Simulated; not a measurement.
# How long does MP2 take for BN2H3F?

BN2H3F (SMILES [NH]NBF) has 7 atoms, and is taken here as neutral and with spin multiplicity 2. A run at the MP2/def2-TZVPP level (166 basis functions) took 2.7 s, on 1 thread of an Intel Xeon 6975P-C (Granite Rapids). Every run below took under ten seconds.

Neighbour distances include: B–F 1.33 Å, N–N 1.35 Å, B–N 1.42 Å, N–H 1.03 Å. Single points, run with an electronic-structure code. Settings: unrestricted. Hardware for each run: 1 thread of an Intel Xeon 6975P-C (Granite Rapids).

| Method | Basis | Energy (hartree) | Correlation energy (hartree) | Dipole (D) | Wall time | Notes |
| --- | --- | --- | --- | --- | --- | --- |
| PBE0 | def2-TZVPD (178 functions) | −235.86266 | – | 2.34 | 4.5 s | also forces |
| MP2 | def2-TZVPP (166 functions) | −235.63469 | −0.72879 | – | 2.7 s | 4 frozen orbitals |
| CCSD(T) | def2-SVP (71 functions) | −235.23917 | −0.61816 | – | 6.6 s | 4 frozen orbitals |

No ratio to PBE0/def2-TZVPD is drawn for MP2/def2-TZVPP or CCSD(T)/def2-SVP, since the runs differ in settings.

Another geometry was used too. Neighbour distances include: B–F 1.32 Å, N–N 1.32 Å, B–N 1.42 Å, N–H 1.02 Å. Single point, computed with an electronic-structure code. Settings: def2-SVP (71 functions); unrestricted; no search from other starts. r²SCAN-D4 took 1.4 s on 1 thread of an Intel Xeon 6975P-C (Granite Rapids). Result: energy −235.71494 hartree.

The MP2/def2-TZVPP run was launched with `dft run input.yaml --threads 1 --pin off --max-ram 2610MiB --events-out events.jsonl --progress --plain --runs-dir runs`.

Times are wall-clock times, each measured once on a host shared with other jobs, which makes it rough. The program was a development build of December 2026, and later builds may differ in speed. Unless noted, its times include a search for a lower state from other starts. Results belong to these settings; their convergence is not shown here.
